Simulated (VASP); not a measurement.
What PBE and r²SCAN cost for KLaHf2O6

The system is a crystal of composition KLaHf2O6. A run at the r²SCAN-D4 level (10 atoms, 2×2×2 shifted k mesh) took 8.0 min in VASP, with 1 MPI rank on an Intel Xeon 6975P-C (Granite Rapids).

Cell: 10 atoms, space group Fm-3m, edges of 5.842 Å, angles of 60°, 14.10 Å³ per atom. Single points, computed with VASP 6.6.1. Settings: no spin polarisation.

Method     Basis                             k mesh         Gap (eV)  Pressure (GPa)  Wall time  Hardware                                         Notes
PBE        PAW (Hf_pv, K_sv, La, O), 600 eV  4×4×4          2.60      −0.6            79 s       1 MPI rank, Intel Xeon
r²SCAN-D4  PAW (Hf_pv, K_sv, La, O), 660 eV  2×2×2 shifted  3.38      −5.5            8.0 min    1 MPI rank, Intel Xeon 6975P-C (Granite Rapids)  symmetry off

No ratio is drawn from the two times, since the runs differ in hardware and settings. The time of r²SCAN-D4 includes a first step with PBE, which took 1.9 min.

Each step of the r²SCAN-D4 run was launched with:
    mpirun -np 1 vasp_std > vasp.out

Times are wall-clock times, each measured once on a host shared with other jobs, which makes it rough. Gaps are read on the k mesh, which can miss the band edges. Results belong to these settings; their convergence is not shown here.
